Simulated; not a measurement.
# Timings for CH2FSi2: r²SCAN, CCSD(T) and more

CH2FSi2 (SMILES F[SiH]1C=[Si]1) has 6 atoms, and is taken here as neutral and with spin multiplicity 2. A run at the CCSD(T)/def2-SVP level (74 basis functions) finished in 11 s, on 1 thread of an Arm Neoverse V1.

Neighbour distances include: Si–Si 2.54 Å, Si–F 1.63 Å, Si–C 1.77 to 1.78 Å, Si–H 1.60 Å. Single points, computed with an electronic-structure code. Settings: unrestricted. Hardware for each run: 1 thread of an Arm Neoverse V1.

| Method | Basis | Energy (hartree) | Correlation energy (hartree) | Dipole (D) | Wall time | Notes |
| --- | --- | --- | --- | --- | --- | --- |
| PBE0 | def2-TZVPD (181 functions) | −717.78502 | – | 1.30 | 15 s | also forces |
| MP2 | def2-TZVPP (174 functions) | −716.98269 | −0.61433 | – | 16 s | 12 frozen orbitals |
| CCSD(T) | def2-SVP (74 functions) | −716.51576 | −0.53219 | – | 11 s | 12 frozen orbitals |

No ratio to PBE0/def2-TZVPD is drawn for MP2/def2-TZVPP or CCSD(T)/def2-SVP, since the runs differ in settings.

Another geometry was used too. Neighbour distances include: Si–Si 2.42 Å, Si–F 1.64 Å, Si–C 1.81 to 1.83 Å, Si–H 1.45 Å. Single point, run with an electronic-structure code. Settings: def2-SVP (74 functions); unrestricted; no search from other starts. r²SCAN-D4 took 5.4 s on 1 thread of an Arm Neoverse V1. Result: energy −717.67262 hartree.

The CCSD(T)/def2-SVP run was launched with `dft run input.yaml --threads 1 --pin off --max-ram 2610MiB --events-out events.jsonl --progress --plain --runs-dir runs`.

Times are wall-clock times, each measured once on a shared host, where other jobs can slow it. The program was a development build of December 2026, and later builds may differ in speed. Unless noted, its times include a search for a lower state from other starts. The results hold for the settings shown, and need not be converged.
